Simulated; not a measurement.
# The cost of calculations on TlAlSe2

The system is a crystal of composition TlAlSe2. A run at the HSE06 level (4 atoms, 6×6×6 k mesh) finished in 3.3 min, on 4 threads of an Arm Neoverse V2.

Cell: 4 atoms, space group R-3m, edges of 8.058 Å, angles of 27.1°, 23.99 Å³ per atom. Single points with forces and stress, run with an electronic-structure code. Settings: a 6×6×6 k mesh; no spin polarisation.
- PBE (plane waves to 420 eV with PAW): 1.1 s on 4 threads of an Arm Neoverse V2; no gap, pressure 1.3 GPa, largest force 0.080 eV/Å
- r²SCAN (plane waves to 500 eV with PAW): 5.4 s on 2 threads of an AMD EPYC 7R32 (Zen 2); gap 0.09 eV, pressure 0.0 GPa, largest force 0.004 eV/Å
- HSE06 (plane waves to 420 eV with PAW; also bands on a path): 3.3 min on 4 threads of an Arm Neoverse V2; gap 0.25 eV, pressure −0.2 GPa, largest force 0.069 eV/Å

No ratio to PBE is drawn for r²SCAN or HSE06, since the runs differ in hardware or settings. HSE06 gives a gap of 0.25 eV where PBE gives none.

Starting cell: 4 atoms, space group R-3m, edges of 8.108 Å, angles of 27.2°, 24.54 Å³ per atom. Relaxations of cell and atoms, computed with an electronic-structure code. Settings: an 8×8×8 k mesh; no spin polarisation. Hardware for each run: 2 threads of an Arm Neoverse V2.
- PBEsol (plane waves to 420 eV with PAW): 16 s; relaxed volume 23.25 Å³/atom, no gap
- r²SCAN (plane waves to 500 eV with PAW): 38 s; relaxed volume 23.99 Å³/atom, gap 0.09 eV

No cost ratio is given, since the runs differ in settings.

The HSE06 run was launched with `dft run input.yaml --threads 4 --pin off --max-ram 4608MiB --backend cpu --events-out ev --progress --plain --runs-dir out`.

Times are wall-clock times, each measured once on a host shared with other jobs, which makes it rough. The times of the program are those of a development build of December 2026. Gaps are read on the k mesh, which can miss the band edges. Results belong to these settings; their convergence is not shown here.
